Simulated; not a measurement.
# Timings for CClF3: PBE, MP2 and more

CClF3 has 5 atoms, and is taken here with a charge of +1 and with spin multiplicity 2. A run at the MP2/def2-QZVPP level (289 basis functions) finished in 5.6 min, on 4 threads of an AMD EPYC (Zen 3).

Neighbour distances: C–F 1.26 Å. No bond of normal length joins CF3 and Cl, which come within 2.25 Å. Single points, run with an electronic-structure code. Settings: unrestricted. Each run used 4 threads of an AMD EPYC (Zen 3).

| Method | Basis | Energy (hartree) | Correlation energy (hartree) | Wall time | Notes |
| --- | --- | --- | --- | --- | --- |
| LDA | def2-TZVPP | −793.83652 | – | 42 s |  |
| PBE-D4 | def2-TZVPP | −797.05332 | – | 54 s |  |
| r²SCAN-D4 | def2-TZVPP | −797.38780 | – | 2.5 min |  |
| B3LYP-D4 | def2-TZVPP | −797.56755 | – | 65 s |  |
| PBE0-D4 | def2-SVP (74 functions) | −796.51294 | – | 17 s |  |
| ωB97M-V | def2-TZVPP | −797.45191 | – | 2.5 min |  |
| B2PLYP | def2-TZVPP | −797.23488 | – | 1.9 min | 9 frozen orbitals |
| MP2 | def2-QZVPP (289 functions) | −796.60350 | −1.13915 | 5.6 min | 9 frozen orbitals |
| CCSD(T) | def2-TZVPP | −796.53686 | −1.10051 | 7.8 min | 9 frozen orbitals |

No ratio to PBE-D4/def2-TZVPP is drawn for the higher levels, because of different settings or searches for a lower state.

The MP2/def2-QZVPP run was launched with `dft run input.yaml --threads 4 --pin off --max-ram 10240MiB --backend cpu --events-out ev --progress --plain --runs-dir out`.

Each time is the wall time of a single run on a host shared with other jobs, which makes it rough. The times of the program are those of a development build of December 2026. Unless noted, its times include a search for a lower state from other starts. Results belong to these settings; their convergence is not shown here.
